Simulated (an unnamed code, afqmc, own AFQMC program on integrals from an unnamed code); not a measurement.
# How long does AFQMC/CISD take for Si2H4?

Si2H4 has 6 atoms, and is taken here as neutral and with spin multiplicity 3, which need not be its ground state. A run at the AFQMC/CISD/cc-pVTZ level (124 basis functions) needed 1.8 min in afqmc, on one NVIDIA H100 GPU and 2 threads of an AMD EPYC 7R13 (Zen 3), building on an earlier run.

Neighbour distances: Si–H 1.48 to 1.70 Å. The geometry need not be a minimum. Single points, run with the unnamed code.

| Method | Basis | Energy (hartree) | Correlation energy (hartree) | Dipole (D) | Hardware | Notes |
| --- | --- | --- | --- | --- | --- | --- |
| LDA | cc-pVDZ (56 functions) | −578.86203 | – | – | 1 thread, Arm Neoverse V2 | unrestricted |
| PBE | cc-pVDZ (56 functions) | −580.93165 | – | – | 1 thread, Arm Neoverse V2 | unrestricted |
| r²SCAN | cc-pVDZ (56 functions) | −581.18240 | – | 3.04 | 1 thread, Arm Neoverse V2 | unrestricted; also forces |
| HF | cc-pVDZ (56 functions) | −580.07510 | – | – | 1 thread, Arm Neoverse V2 | unrestricted |
| B3LYP | cc-pVDZ (56 functions) | −581.28519 | – | – | 1 thread, Arm Neoverse V2 | unrestricted |
| PBE0 | cc-pVDZ (56 functions) | −580.99204 | – | 3.01 | 1 thread, Arm Neoverse V2 | unrestricted; also forces |
| ωB97X-V | cc-pVDZ (56 functions) | −581.13500 | – | – | 1 thread, Arm Neoverse V2 | unrestricted |
| B2PLYP | cc-pVDZ (56 functions) | −580.97820 | – | – | 1 thread, Arm Neoverse V2 | 10 frozen orbitals; unrestricted |
| MP2 | cc-pVDZ (56 functions) | −580.24651 | −0.17141 | – | 1 thread, Arm Neoverse V2 | 10 frozen orbitals; unrestricted; also forces |
| RPA@PBE | cc-pVDZ (56 functions) | −580.43034 | −0.37846 | – | 1 thread, Arm Neoverse V2 | 10 frozen orbitals; unrestricted |
| SC-NEVPT2(4,4) | cc-pVDZ (56 functions) | −580.24486 | – | – | 1 thread, Arm Neoverse V2 | frozen core; restricted open-shell |
| CCSD(T) | cc-pVDZ (56 functions) | −580.29992 | −0.22482 | – | 1 thread, Arm Neoverse V2 | 10 frozen orbitals; unrestricted; also forces |
| CCSD(T) | def2-QZVPP (260 functions) | −580.38913 | −0.27922 | – | 1 × NVIDIA H100 + 1 thread, AMD EPYC 7R13 (Zen 3) | 10 frozen orbitals; unrestricted |
| CCSDT(Q) | cc-pVDZ (56 functions) | −580.30142 | −0.22632 | – | 1 thread, Arm Neoverse V2 | 10 frozen orbitals; unrestricted |

No ratio to PBE/cc-pVDZ is drawn for the higher levels, because of different hardware or settings or searches for a lower state. CCSDT(Q)/cc-pVDZ lies 1.50 millihartree below CCSD(T)/cc-pVDZ.

The geometry is the same as above. Single point, computed with afqmc (an in-house AFQMC program). Settings: cc-pVTZ (124 functions); unrestricted; 12 correlated electrons; integrals made beforehand. AFQMC/CISD (phaseless, with the CISD trial state; statistical error 0.20 millihartree; time includes a release of the constraint) took 1.8 min on one NVIDIA H100 GPU and 2 threads of an AMD EPYC 7R13 (Zen 3). Result: energy −580.36836 hartree.

A busy host probably lengthened the run of AFQMC/CISD.

The AFQMC/CISD/cc-pVTZ run was launched with `afqmc ham --method phaseless --trial cisd --walkers 600 --populations 10 --least-time 60 --time-step 0.005 --steps-per-block 50 --equilibration-blocks 28 --max-blocks 4000 --target-error 0.00021 --factor-cut 1e-05 --start spin_pure --seed 694 --release-times 0.24,0.51,0.99,1.62,2.4 --release-step 0.03 --release-every 3 --taylor-order 6`.

Times are wall-clock times, each measured once on a host shared with other jobs, which makes it rough. Other jobs may have used the GPU too. The unnamed code was a development build of December 2026. Results belong to these settings; their convergence is not shown here.
